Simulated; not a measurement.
C5H2FNO at 2 levels of theory: results, times and hardware

C5H2FNO (SMILES C#Cc1ocnc1F) has 10 atoms, and is taken here as neutral and with spin multiplicity 1. A run at the r²SCAN-D4/def2-SVP level (122 basis functions) needed 1.6 s, on 2 threads of an Intel Xeon Platinum 8488C (Sapphire Rapids).

Neighbour distances include: C–F 1.32 Å, C–O 1.33 to 1.36 Å, C–N 1.30 to 1.35 Å, C–C 1.20 to 1.40 Å. Single points, computed with an electronic-structure code. Hardware for each run: 2 threads of an Intel Xeon Platinum 8488C (Sapphire Rapids).

Method     Basis                     Energy (hartree)  Wall time  Notes
r²SCAN-D4  def2-SVP (122 functions)  −420.91962        1.6 s      no search from other starts
HF         STO-3G (42 functions)     −413.69190        0.24 s

No ratio is drawn from the two times, since the runs differ in settings.

The r²SCAN-D4/def2-SVP run was launched with:
    dft run input.yaml --threads 2 --pin off --max-ram 4350MiB --events-out events.jsonl --progress --plain --runs-dir runs

Times are wall-clock times, each measured once on a host shared with other jobs, which makes it rough. The times of the program are those of a development build of December 2026. Unless noted, its times include a search for a lower state from other starts. The results hold for the settings shown, and need not be converged.
